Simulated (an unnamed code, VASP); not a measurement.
# What PBE and HSE06 cost for MoF6

The system is MoF6 in a periodic box. A run at the HSE06-D3(BJ) level (7 atoms, 1×1×1 k mesh) finished in 30 s in the unnamed code, on one NVIDIA H100 GPU and 2 threads of an AMD EPYC 7R13 (Zen 3).

Cell: 7 atoms, edges of 12.994, 13.494 and 13.994 Å, angles of 90°. Single points, computed with the unnamed code. Settings: a 1×1×1 k mesh; no spin polarisation. Hardware for each run: one NVIDIA H100 GPU and 2 threads of an AMD EPYC 7R13 (Zen 3).

| Method | Basis | Gap (eV) | Largest force (eV/Å) | Wall time | Notes |
| --- | --- | --- | --- | --- | --- |
| PBE | PAW, 420 eV | 4.33 | 0.011 | 11 s | also forces |
| revPBE-D3(BJ) | PAW, 420 eV | 4.34 | 0.230 | 16 s | also forces |
| r²SCAN | PAW, 500 eV | 4.70 | 0.530 | 24 s | also forces |
| HSE06-D3(BJ) | PAW, 420 eV | 6.05 | – | 30 s |  |

No ratio to PBE is drawn for r²SCAN or HSE06-D3(BJ), since the runs differ in settings. From PBE to HSE06-D3(BJ) the gap goes from 4.33 to 6.05 eV.

The cell is the same as above. Single points with forces and stress, run with VASP 6.6.1. Settings: a 1×1×1 k mesh; no spin polarisation. Hardware for each run: 1 MPI rank on an Intel Xeon.

| Method | Basis | Gap (eV) | Largest force (eV/Å) |
| --- | --- | --- | --- |
| PBE | PAW (F, Mo_sv), 520 eV | 4.32 | 0.203 |
| r²SCAN | PAW (F, Mo_sv), 580 eV | 4.69 | 0.281 |
| HSE06-D3(BJ) | PAW (F, Mo_sv), 520 eV | 6.02 | 0.804 |

The gap is 1.70 eV wider with HSE06-D3(BJ) than with PBE.

Each step of the HSE06-D3(BJ) (VASP) run was launched with `mpirun -np 1 vasp_gam > vasp.out`.

Each time is the wall time of a single run on a shared host, where other jobs can slow it. Other jobs may have used the GPU too. The times of the unnamed code are those of a development build of December 2026. Gaps lie between the cell's highest filled and lowest empty level on the k mesh. Results belong to these settings; their convergence is not shown here.
